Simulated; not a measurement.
# CH6GeO3 at 8 levels of theory: results, times and hardware

CH6GeO3 has 11 atoms, and is taken here with a charge of +1 and with spin multiplicity 2. A run at the CCSD(T)/def2-TZVPP level (256 basis functions) needed 1.7 min, on one NVIDIA H100 GPU and 2 threads of an AMD EPYC 7R13 (Zen 3).

Neighbour distances: Ge–O 1.77 Å, Ge–C 1.92 Å, O–H 0.96 Å, C–H 1.09 Å. Single points, run with an electronic-structure code. Settings: unrestricted.

| Method | Basis | Energy (hartree) | Correlation energy (hartree) | Wall time | Hardware | Notes |
| --- | --- | --- | --- | --- | --- | --- |
| PBE-D4 | def2-TZVPP (256 functions) | −2343.64518 | – | 15 s | 2 threads, AMD EPYC 7R13 (Zen 3) |  |
| r²SCAN-D4 | def2-TZVPP (256 functions) | −2344.10301 | – | 29 s | 2 threads, AMD EPYC 7R13 (Zen 3) |  |
| B3LYP-D4 | def2-TZVPP (256 functions) | −2344.29012 | – | 19 s | 2 threads, AMD EPYC 7R13 (Zen 3) |  |
| PBE0-D4 | def2-TZVPP (256 functions) | −2343.68196 | – | 18 s | 2 threads, AMD EPYC 7R13 (Zen 3) |  |
| ωB97M-V | def2-TZVPP (256 functions) | −2344.00900 | – | 1.7 min | 2 threads, AMD EPYC 7R13 (Zen 3) |  |
| B2PLYP | def2-TZVPP (256 functions) | −2343.67791 | – | 1.7 min | 2 threads, AMD EPYC 7R13 (Zen 3) | 13 frozen orbitals |
| MP2 | def2-QZVPP (497 functions) | −2342.65229 | −1.42655 | 28 s | 1 × NVIDIA H100 + 2 threads, AMD EPYC 7R13 (Zen 3) | 13 frozen orbitals |
| CCSD(T) | def2-TZVPP (256 functions) | −2342.34924 | −1.17862 | 1.7 min | 1 × NVIDIA H100 + 2 threads, AMD EPYC 7R13 (Zen 3) | 13 frozen orbitals |

No ratio to PBE-D4/def2-TZVPP is drawn for the higher levels, because of different hardware or settings or searches for a lower state. The T1 diagnostic reaches 0.072, so coupled cluster is less dependable here than usual.

The CCSD(T)/def2-TZVPP run was launched with `dft run in.yaml --threads 2 --pin off --events-out ev --progress --plain --max-ram 32768MiB --backend cuda --devices 0, --max-vram 18GiB`.

Each time is the wall time of a single run on a shared host, where other jobs can slow it. Other jobs may have used the GPU too. The program was a development build of December 2026, and later builds may differ in speed. Unless noted, its times include a search for a lower state from other starts. Results belong to these settings; their convergence is not shown here.
